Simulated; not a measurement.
Timings for ZrAl3: PBE, HSE06 and more

The system is a crystal of composition ZrAl3. A run at the HSE06 level (4 atoms, 6×6×6 k mesh) took 40 s, on 2 threads of an Arm Neoverse V1. Every run below took under a minute.

Cell: 4 atoms, space group Pm-3m, edges of 4.105 Å, angles of 90°, 17.29 Å³ per atom. Single points with forces and stress, computed with an electronic-structure code. Settings: no spin polarisation. Hardware for each run: 2 threads of an Arm Neoverse V1.

Method  Basis        k mesh  Gap (eV)  Pressure (GPa)  Wall time  Notes
PBE     PAW, 420 eV  8×8×8   none      0.0             1.3 s
r²SCAN  PAW, 500 eV  8×8×8   none      −1.5            4.0 s      also populations and fields on a grid
HSE06   PAW, 420 eV  6×6×6   none      −1.2            40 s       also populations and fields on a grid

No ratio to PBE is drawn for r²SCAN or HSE06, since the runs differ in settings.

Starting cell: 4 atoms, space group Pm-3m, edges of 4.032 Å, angles of 90°, 16.38 Å³ per atom. Relaxation of cell and atoms, computed with an electronic-structure code. Settings: plane waves to 500 eV with PAW; a 10×10×10 k mesh; no spin polarisation. r²SCAN took 16 s on 2 threads of an Arm Neoverse V2. Result: relaxed volume 17.04 Å³/atom, no gap.

The HSE06 run was launched with:
    dft run input.yaml --threads 2 --pin off --max-ram 2662MiB --backend cpu --events-out ev --progress --plain --runs-dir out

Each time is the wall time of a single run on a shared host, where other jobs can slow it. The program was a development build of December 2026, and later builds may differ in speed. The results hold for the settings shown, and need not be converged.
